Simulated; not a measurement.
The cost of calculations on SiNO2

SiNO2 has 4 atoms, and is taken here as neutral and with spin multiplicity 2. A run at the MP2/def2-TZVPP level (135 basis functions) finished in 14 s, on 1 thread of an AMD EPYC (Zen 3).

Neighbour distances: Si–O 1.76 Å, Si–N 2.27 Å, N–O 1.34 Å. Single points, run with an electronic-structure code. Settings: unrestricted. Each one ran with 1 thread of an AMD EPYC (Zen 3).

Method   Basis                       Energy (hartree)  Correlation energy (hartree)  Dipole (D)  Wall time  Notes
PBE0     def2-TZVPD (160 functions)  −494.35311        –                             2.29        17 s       also forces
MP2      def2-TZVPP (135 functions)  −493.83233        −0.72515                      –           14 s       8 frozen orbitals
CCSD(T)  def2-SVP (60 functions)     −493.35882        −0.62036                      –           10 s       8 frozen orbitals

No ratio to PBE0/def2-TZVPD is drawn for MP2/def2-TZVPP or CCSD(T)/def2-SVP, since the runs differ in settings.

Another geometry was used too. Neighbour distances: Si–O 1.75 to 1.76 Å, Si–N 2.26 Å, N–O 1.34 Å. Single point, run with an electronic-structure code. Settings: def2-SVP (60 functions); unrestricted; no search from other starts. r²SCAN-D4 took 4.2 s on 1 thread of an AMD EPYC (Zen 3). Result: energy −494.20887 hartree.

The MP2/def2-TZVPP run was launched with:
    dft run input.yaml --threads 1 --pin off --max-ram 2610MiB --events-out events.jsonl --progress --plain --runs-dir runs

Each time is the wall time of a single run on a host shared with other jobs, which makes it rough. The program was a development build of December 2026, and later builds may differ in speed. Unless noted, its times include a search for a lower state from other starts. Results belong to these settings; their convergence is not shown here.
